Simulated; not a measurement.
# Timings for C2HF3Si: BLYP, LC-ωPBE and more

C2HF3Si (SMILES C#C[Si](F)(F)F) has 7 atoms, and is taken here as neutral and with spin multiplicity 3, which need not be its ground state. A run at the LC-ωPBE/def2-SVP level (93 basis functions) needed 23 s, on 4 threads of an Arm Neoverse V1. Every run below took under five minutes.

Neighbour distances: Si–F 1.57 Å, Si–C 1.79 Å, C–C 1.20 Å, C–H 1.07 Å. Single points, computed with an electronic-structure code. Each one ran with 4 threads of an Arm Neoverse V1.
- BLYP-D3(BJ)-ATM (6-31G*, 90 functions; restricted open-shell): 72 s; energy −665.69687 hartree
- LC-ωPBE (def2-SVP, 93 functions; unrestricted; also forces): 23 s; energy −665.07004 hartree, dipole 2.90 D
- B2GP-PLYP (STO-3G, 35 functions; 10 frozen orbitals; unrestricted; density fitting): 19 s; energy −656.18949 hartree

No ratio to BLYP-D3(BJ)-ATM/6-31G* is drawn for LC-ωPBE/def2-SVP or B2GP-PLYP/STO-3G, since the runs differ in settings.

The LC-ωPBE/def2-SVP run was launched with `dft run in.yaml --threads 4 --pin off --events-out ev --progress --plain --max-ram 10444MiB`.

Times are wall-clock times, each measured once on a shared host, where other jobs can slow it. The times of the program are those of a development build of December 2026. Unless noted, its times include a search for a lower state from other starts. The results hold for the settings shown, and need not be converged.
